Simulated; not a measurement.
# The cost of calculations on C14H10O2

C14H10O2 has 26 atoms, and is taken here with a charge of +1 and with spin multiplicity 2. A run at the PBE0-D4/def2-TZVP level (556 basis functions) needed 2.2 min, on 4 threads of an Arm Neoverse V1, building on an earlier run. Every run below took under five minutes.

Neighbour distances: C–O 1.21 to 1.23 Å, C–C 1.39 to 1.49 Å, C–H 1.09 to 1.12 Å. Single points, run with an electronic-structure code. Settings: def2-TZVP (556 functions); unrestricted; no search from other starts; started from an earlier run. Each run used 4 threads of an Arm Neoverse V1.
- PBE-D4: 34 s; energy −689.09509 hartree
- PBE0-D4: 2.2 min; energy −689.10406 hartree

No ratio is drawn from the two times, because of a start from an earlier run.

Neighbour distances at the start: C–O 1.21 to 1.22 Å, C–C 1.39 to 1.50 Å, C–H 1.09 to 1.12 Å. Geometry optimisation, computed with an electronic-structure code. Settings: def2-SVP (274 functions); unrestricted; no search from other starts. r²SCAN-D4 took 3.2 min on 4 threads of an Arm Neoverse V1. Result: energy −688.76793 hartree.

The PBE0-D4/def2-TZVP run was launched with `dft run in.yaml --threads 4 --pin off --events-out ev --progress --plain --max-ram 9574MiB`.

Each time is the wall time of a single run on a host shared with other jobs, which makes it rough. The times of the program are those of a development build of December 2026. Results belong to these settings; their convergence is not shown here.
